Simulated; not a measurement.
# The cost of calculations on C2H3FSi

C2H3FSi (SMILES FCC#[SiH]) has 7 atoms, and is taken here as neutral and with spin multiplicity 1. A geometry optimisation at the PBE0-D4/def2-TZVP level (148 basis functions) needed 73 s, on 2 threads of an Arm Neoverse V2. Every run below took under five minutes.

Neighbour distances at the start include: Si–C 1.70 Å, C–F 1.40 Å, C–C 1.49 Å, Si–H 1.45 Å. Geometry optimisation, run with an electronic-structure code. Settings: def2-TZVP (148 functions). PBE0-D4 took 73 s on 2 threads of an Arm Neoverse V2. Result: energy −467.02623 hartree, dipole 2.02 D.

Neighbour distances at the start include: Si–C 1.67 Å, C–F 1.34 Å, C–C 1.30 Å, Si–H 1.48 Å. Geometry optimisation, run with an electronic-structure code. Settings: def2-SVP (75 functions). PBE-D4 took 9.0 s on 2 threads of an AMD EPYC 7R13 (Zen 3). Result: energy −466.64113 hartree, dipole 1.61 D.

The PBE0-D4/def2-TZVP run was launched with `dft run in.yaml --threads 2 --pin off --events-out ev --progress --plain --max-ram 4352MiB`.

Each time is the wall time of a single run on a host shared with other jobs, which makes it rough. The program was a development build of December 2026, and later builds may differ in speed. Unless noted, its times include a search for a lower state from other starts. Results belong to these settings; their convergence is not shown here.
